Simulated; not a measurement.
# ZnGeSiH5F: results and run times by method

ZnGeSiH5F has 9 atoms, and is taken here as neutral and with spin multiplicity 1. A run at the r²SCAN-D4/def2-SVP level (120 basis functions) took 2.5 s, on 2 threads of an Intel Xeon Platinum 8259CL (Cascade Lake). Every run below took under ten seconds.

Neighbour distances include: Ge–Si 2.45 Å, Zn–Si 2.40 Å, Ge–F 1.99 Å, Zn–F 2.17 Å. Single points, run with an electronic-structure code. Each run used 2 threads of an Intel Xeon Platinum 8259CL (Cascade Lake).
- r²SCAN-D4 (def2-SVP, 120 functions; no search from other starts): 2.5 s; energy −4247.96966 hartree, HOMO–LUMO gap 4.19 eV
- HF (STO-3G, 55 functions): 5.7 s; energy −4195.49111 hartree

No cost ratio is given, since the runs differ in settings.

The r²SCAN-D4/def2-SVP run was launched with `dft run input.yaml --threads 2 --pin off --max-ram 4350MiB --events-out events.jsonl --progress --plain --runs-dir runs`.

Each time is the wall time of a single run on a shared host, where other jobs can slow it. The times of the program are those of a development build of December 2026. Unless noted, its times include a search for a lower state from other starts. Results belong to these settings; their convergence is not shown here.
